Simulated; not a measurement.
# What BLYP and CCSD(T) cost for C4H11Cl2GaSi

C4H11Cl2GaSi (SMILES C[Si](C)(C)[CH2][Ga]([Cl])[Cl]) has 19 atoms, and is taken here as neutral and with spin multiplicity 1. A run at the CCSD(T)/def2-TZVPP level (452 basis functions) finished in 33 s, on one NVIDIA H100 GPU and 4 threads of an AMD EPYC 7R13 (Zen 3). Every run below took under a minute.

Neighbour distances: Ga–Cl 2.14 Å, Ga–C 1.93 Å, Si–C 1.87 to 1.89 Å, C–H 1.09 to 1.10 Å. Single points, computed with an electronic-structure code. Hardware for each run: one NVIDIA H100 GPU and 4 threads of an AMD EPYC 7R13 (Zen 3).

| Method | Basis | Energy (hartree) | Correlation energy (hartree) | HOMO–LUMO gap (eV) | Dipole (D) | Wall time | Notes |
| --- | --- | --- | --- | --- | --- | --- | --- |
| BLYP-D4 | def2-TZVPP (452 functions) | −3294.06382 | – | 5.10 | – | 3.6 s |  |
| revPBE-D4 | def2-TZVPP (452 functions) | −3293.69630 | – | 5.23 | – | 3.7 s |  |
| B97M-V | def2-TZVPP (452 functions) | −3293.40230 | – | 5.60 | – | 4.1 s |  |
| r²SCAN-D4 | def2-TZVPP (452 functions) | −3293.88565 | – | 5.67 | 3.44 | 5.5 s | also forces |
| HSE06-D4 | def2-TZVPP (452 functions) | −3293.18237 | – | 6.42 | – | 3.6 s |  |
| LC-ωPBE | def2-TZVPP (452 functions) | −3293.38520 | – | 11.90 | – | 2.8 s |  |
| PBE0-D4 | def2-TZVPP (452 functions) | −3293.21608 | – | 7.18 | – | 3.7 s |  |
| PBE-QIDH | def2-TZVPP (452 functions) | −3292.59566 | – | – | – | 3.6 s | 28 frozen orbitals |
| MP2 | def2-QZVPP (857 functions) | −3291.18860 | −1.77107 | – | – | 12 s | 28 frozen orbitals |
| RPA@PBE | def2-TZVPP (452 functions) | −3291.60280 | −2.37113 | – | – | 3.7 s | 28 frozen orbitals |
| CCSD(T) | def2-TZVPP (452 functions) | −3290.91298 | −1.57676 | – | – | 33 s | 28 frozen orbitals |

No ratio to BLYP-D4/def2-TZVPP is drawn for the higher levels, because of different settings or a GPU on a shared host.

The CCSD(T)/def2-TZVPP run was launched with `dft run in.yaml --threads 4 --pin off --events-out ev --progress --plain --max-ram 46080MiB --backend cuda --devices 0, --max-vram 37GiB`.

Times are wall-clock times, each measured once on a shared host, where other jobs can slow it. Other jobs may have used the GPU too. The times of the program are those of a development build of December 2026. Unless noted, its times include a search for a lower state from other starts. Results belong to these settings; their convergence is not shown here.
